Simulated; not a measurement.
# Timings for In5N5: PBE, PBE0 and more

In5N5 has 10 atoms, and is taken here as neutral and with spin multiplicity 3, which need not be its ground state. A run at the PBE0-D4/def2-SVP level (200 basis functions) finished in 25 s, on 4 threads of an Arm Neoverse V1.

Neighbour distances: In–In 3.27 to 3.47 Å, In–N 2.14 to 2.61 Å, N–N 1.33 to 1.34 Å. Single points, run with an electronic-structure code. Settings: def2-SVP (200 functions); unrestricted; no search from other starts; core potential. Each run used 4 threads of an Arm Neoverse V1.
- PBE-D4 (started from an earlier run): 12 s; energy −1223.98040 hartree
- revPBE-D4 (started from an earlier run): 12 s; energy −1224.46110 hartree
- PBE0-D4: 25 s; energy −1223.91198 hartree

No ratio to PBE-D4 is drawn for PBE0-D4, since the runs differ in settings.

The PBE0-D4 run was launched with `dft run in.yaml --threads 4 --pin off --events-out ev --progress --plain --max-ram 6963MiB`.

Each time is the wall time of a single run on a host shared with other jobs, which makes it rough. The program was a development build of December 2026, and later builds may differ in speed. The results hold for the settings shown, and need not be converged.
